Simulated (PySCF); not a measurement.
# C3H8OP2: results and run times by method

C3H8OP2 has 14 atoms, and is taken here as neutral and with spin multiplicity 1. An NMR calculation at the PBE0/pcSseg-1 level (156 basis functions) took 22 s in PySCF, on 1 thread of an Arm Neoverse V1. Every run below took under a minute.

Neighbour distances include: P–P 2.26 Å, C–P 1.87 to 2.01 Å, C–O 1.21 Å, C–C 1.55 Å. No bond of normal length joins C3H6OP2, H and H, which come within 1.37 Å. TDDFT calculation with polarisability, computed with PySCF 2.14.0 (with in-house routines). Settings: def2-SVPD (195 functions); density fitting. ωB97X-D (5 singlets and 2 triplets) took 30 s on 1 thread of an Arm Neoverse V1. Result: lowest singlet excitation 3.84 eV, HOMO–LUMO gap 9.17 eV.

The geometry is the same as above. NMR calculation with field gradients, computed with PySCF 2.14.0 (with in-house routines). Settings: pcSseg-1 (156 functions); density fitting. PBE0 took 22 s on 1 thread of an Arm Neoverse V1. Result: mean C shielding 72.6 ppm, mean H shielding 26.86 ppm, HOMO–LUMO gap 5.65 eV.

Times are wall-clock times, each measured once on a host shared with other jobs, which makes it rough. Results belong to these settings; their convergence is not shown here.
